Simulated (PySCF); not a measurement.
# How long does PBE0 take for C8H18Cl2Se2Si?

C8H18Cl2Se2Si (SMILES CCCC[Se][Si](Cl)(Cl)[Se]CCCC) has 31 atoms, and is taken here as neutral and with spin multiplicity 1. An NMR calculation at the PBE0/pcSseg-2 level (795 basis functions) took 78 s in PySCF, on 4 threads of an Arm Neoverse V1. Every run below took under five minutes.

Neighbour distances include: Si–Se 2.25 Å, C–Se 1.97 Å, Si–Cl 2.06 to 2.07 Å, C–C 1.52 Å. NMR calculations, computed with PySCF 2.14.0 (with in-house routines). Settings: pcSseg-2 (795 functions); density fitting. Each run used 4 threads of an Arm Neoverse V1.
- KT3: 25 s; mean C shielding 149.6 ppm, mean H shielding 29.74 ppm, HOMO–LUMO gap 4.21 eV
- PBE0: 78 s; mean C shielding 153.9 ppm, mean H shielding 29.69 ppm, HOMO–LUMO gap 6.15 eV

No cost ratio is given, since the runs differ in settings.

Times are wall-clock times, each measured once on a shared host, where other jobs can slow it. Results belong to these settings; their convergence is not shown here.
